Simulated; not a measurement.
# Cu16InGa15Se32: results and run times by method

The system is a periodic cell of composition Cu16InGa15Se32. A run at the HSE06 level (64 atoms, 1×1×1 k mesh) needed 59 s, on one NVIDIA GB300 GPU and 8 threads of an Arm Neoverse V2. Every run below took under five minutes.

Cell: 64 atoms, edges of 11.161, 11.163 and 11.111 Å, angles of 90°, 21.63 Å³ per atom. Single points with forces, populations and analysis of states, computed with an electronic-structure code. Settings: a 1×1×1 k mesh; no spin polarisation. Each one ran with one NVIDIA GB300 GPU and 8 threads of an Arm Neoverse V2.
- r²SCAN (plane waves to 500 eV with PAW): 7.1 s; gap 0.53 eV, largest force 0.408 eV/Å
- HSE06 (plane waves to 420 eV with PAW): 59 s; gap 1.35 eV, largest force 0.631 eV/Å

No ratio is drawn from the two times, since the runs differ in settings.

The HSE06 run was launched with `dft run in.yaml --threads 8 --pin off --max-ram 118750MiB --runs-dir r --events-out ev --progress --plain --backend cuda --devices 0,`.

Each time is the wall time of a single run on a shared host, where other jobs can slow it. Other jobs may have used the GPU too. The program was a development build of December 2026, and later builds may differ in speed. Gaps are read on the k mesh, which can miss the band edges. The results hold for the settings shown, and need not be converged.
